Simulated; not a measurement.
# What PBE and CCSD(T) cost for Sc5

Sc5 has 5 atoms, and is taken here with a charge of +1 and with spin multiplicity 1. A run at the CCSD(T)/def2-SVP level (155 basis functions) finished in 2.0 min, on 4 threads of an Intel Xeon 6975P-C (Granite Rapids), building on an earlier run. Every run below took under five minutes.

Neighbour distances: Sc–Sc 2.91 to 2.95 Å. Single points, run with an electronic-structure code. Settings: no search from other starts; started from an earlier run. Each one ran with 4 threads of an Intel Xeon 6975P-C (Granite Rapids).
- PBE-D4 (def2-SVP, 155 functions): 2.2 s; energy −3801.60086 hartree, HOMO–LUMO gap 0.18 eV
- r²SCAN-D4 (def2-TZVP, 225 functions): 8.5 s; energy −3802.97068 hartree, HOMO–LUMO gap 0.38 eV
- B3LYP-D4 (def2-TZVP, 225 functions): 10 s; energy −3803.20222 hartree, HOMO–LUMO gap 1.36 eV
- PBE0-D4 (def2-SVP, 155 functions): 4.2 s; energy −3801.68912 hartree, HOMO–LUMO gap 1.61 eV
- MP2 (def2-TZVP, 225 functions; 25 frozen orbitals): 43 s; energy −3799.83740 hartree, correlation energy −1.50690 hartree
- CCSD(T) (def2-SVP, 155 functions; 25 frozen orbitals): 2.0 min; energy −3799.16397 hartree, correlation energy −1.33025 hartree

No ratio to PBE-D4/def2-SVP is drawn for the higher levels, because of different settings or a start from an earlier run. The T1 diagnostic reaches 0.047, so coupled cluster is less dependable here than usual.

The CCSD(T)/def2-SVP run was launched with `dft run in.yaml --threads 4 --pin off --events-out ev --progress --plain --max-ram 4787MiB`.

Each time is the wall time of a single run on a host shared with other jobs, which makes it rough. The program was a development build of December 2026, and later builds may differ in speed. Results belong to these settings; their convergence is not shown here.
